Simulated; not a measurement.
# Ta2MnOs at 2 levels of theory: results, times and hardware

The system is a crystal of composition Ta2MnOs. A relaxation of cell and atoms at the r²SCAN level (4 atoms, 12×12×12 k mesh) finished in 2.1 min, on 1 thread of an Arm Neoverse V1. Every run below took under five minutes.

Starting cell: 4 atoms, space group Fm-3m, edges of 4.430 Å, angles of 60°, 15.37 Å³ per atom. Relaxations of cell and atoms, computed with an electronic-structure code. Settings: a 12×12×12 k mesh; no spin polarisation. Each run used 1 thread of an Arm Neoverse V1.

| Method | Basis | Relaxed volume (Å³/atom) | Gap (eV) | Wall time |
| --- | --- | --- | --- | --- |
| PBE | PAW, 420 eV | 15.36 | none | 35 s |
| r²SCAN | PAW, 500 eV | 15.11 | none | 2.1 min |

No cost ratio is given, since the runs differ in settings.

The r²SCAN run was launched with `dft run input.yaml --threads 1 --pin off --max-ram 2560MiB --backend cpu --events-out ev --progress --plain --runs-dir out`.

Times are wall-clock times, each measured once on a shared host, where other jobs can slow it. The times of the program are those of a development build of December 2026. Results belong to these settings; their convergence is not shown here.
